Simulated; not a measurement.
# Timings for NaCa32S32: PBEsol and HSE06

The system is a supercell of composition NaCa32S32. A run at the HSE06 level (65 atoms, 1×1×1 shifted k mesh) took 41 s, on one NVIDIA GB200 GPU and 8 threads of an Arm Neoverse V2. Every run below took under a minute.

Cell: 65 atoms, edges of 11.266 Å, angles of 90°, 22.00 Å³ per atom. Single point with forces, populations and analysis of states, computed with an electronic-structure code. Settings: plane waves to 420 eV with PAW; a 1×1×1 shifted k mesh; spin-polarised; symmetry off. HSE06 took 41 s on one NVIDIA GB200 GPU and 8 threads of an Arm Neoverse V2. Result: largest force 0.114 eV/Å.

At one k point in this cell, the results of HSE06 may be off.

Starting cell: 65 atoms, edges of 11.266 Å, angles of 90°, 22.00 Å³ per atom. Its atoms' positions may differ from those above. Relaxation of the atoms, run with an electronic-structure code. Further output: populations. Settings: plane waves to 420 eV with PAW; a 1×1×1 shifted k mesh; spin-polarised; symmetry off. PBEsol took 5.3 s on one NVIDIA GB200 GPU and 8 threads of an Arm Neoverse V2. Result: gap 0.03 eV, net moment 0.88 μB.

The HSE06 run was launched with `dft run in.yaml --threads 8 --pin off --max-ram 118750MiB --runs-dir r --events-out ev --progress --plain --backend cuda --devices 0, --max-vram 170GiB`.

Times are wall-clock times, each measured once on a shared host, where other jobs can slow it. Other jobs may have used the GPU too. The program was a development build of December 2026, and later builds may differ in speed. With spin, its times can include a search for a lower state. Gaps lie between the cell's highest filled and lowest empty level on the k mesh. The results hold for the settings shown, and need not be converged.
